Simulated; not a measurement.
What r²SCAN and CCSD(T) cost for SnSiH5Cl

SnSiH5Cl (SMILES [SiH3][SnH2][Cl]) has 8 atoms, and is taken here as neutral and with spin multiplicity 1. A run at the CCSD(T)/def2-TZVP level (154 basis functions) needed 34 s, on 2 threads of an Arm Neoverse V2.

Neighbour distances: Sn–Cl 2.37 Å, Sn–Si 2.57 Å, Sn–H 1.71 Å, Si–H 1.49 Å. Single points, run with an electronic-structure code. Settings: core potential. Hardware for each run: 2 threads of an Arm Neoverse V2.

Method   Basis                       Energy (hartree)  Correlation energy (hartree)  HOMO–LUMO gap (eV)  Dipole (D)  Wall time  Notes
PBE0     def2-TZVPD (190 functions)  −966.77919        –                             6.82                2.86        6.0 s      also forces
CCSD(T)  def2-TZVP (154 functions)   −965.44861        −0.69546                      –                   –           34 s       14 frozen orbitals

No ratio is drawn from the two times, since the runs differ in settings.

Another geometry was used too. Neighbour distances: Sn–Cl 2.33 Å, Sn–Si 2.55 Å, Sn–H 1.73 Å, Si–H 1.46 Å. Single point, run with an electronic-structure code. Settings: def2-SVP (87 functions); no search from other starts; core potential. r²SCAN-D4 took 1.4 s on 2 threads of an Arm Neoverse V2. Result: energy −966.79933 hartree.

The CCSD(T)/def2-TZVP run was launched with:
    dft run input.yaml --threads 2 --pin off --max-ram 4350MiB --events-out events.jsonl --progress --plain --runs-dir runs

Each time is the wall time of a single run on a host shared with other jobs, which makes it rough. The program was a development build of December 2026, and later builds may differ in speed. Unless noted, its times include a search for a lower state from other starts. The results hold for the settings shown, and need not be converged.
